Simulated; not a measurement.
# Si31N at 4 levels of theory: results, times and hardware

The system is a supercell of composition Si31N with a charge of −1 per cell. A run at the HSE06 level (32 atoms, 1×1×1 shifted k mesh) needed 11 s, on one NVIDIA H100 GPU and 2 threads of an AMD EPYC 7R13 (Zen 3), building on an earlier run. Every run below took under a minute.

Cell: 32 atoms, edges of 9.474 Å, angles of 109.5°, 20.46 Å³ per atom. Single points with forces, run with an electronic-structure code. Settings: a 1×1×1 shifted k mesh; no spin polarisation. Each run used one NVIDIA H100 GPU and 2 threads of an AMD EPYC 7R13 (Zen 3).
- LDA (plane waves to 420 eV with PAW (an earlier set)): 3.5 s; gap 1.21 eV, largest force 0.117 eV/Å
- PBE (plane waves to 550 eV with PAW (an earlier set)): 4.2 s; gap 1.25 eV, largest force 0.005 eV/Å
- r²SCAN (plane waves to 500 eV with PAW (an earlier set)): 4.7 s; gap 1.34 eV, largest force 0.039 eV/Å
- HSE06 (plane waves to 420 eV with PAW (an earlier set); started from an earlier run; also populations and analysis of states): 11 s; gap 1.64 eV, largest force 0.089 eV/Å

No ratio to PBE is drawn for r²SCAN or HSE06, since the runs differ in settings. From LDA to HSE06 the gap goes from 1.21 to 1.64 eV. At one k point in this cell, the results of HSE06 may be off.

Each time is the wall time of a single run on a host shared with other jobs, which makes it rough. Other jobs may have used the GPU too. The times of the program are those of a development build of December 2026. Gaps lie between the cell's highest filled and lowest empty level on the k mesh. The 1×1×1 mesh is coarse, and a denser one would cost more. Results belong to these settings; their convergence is not shown here.
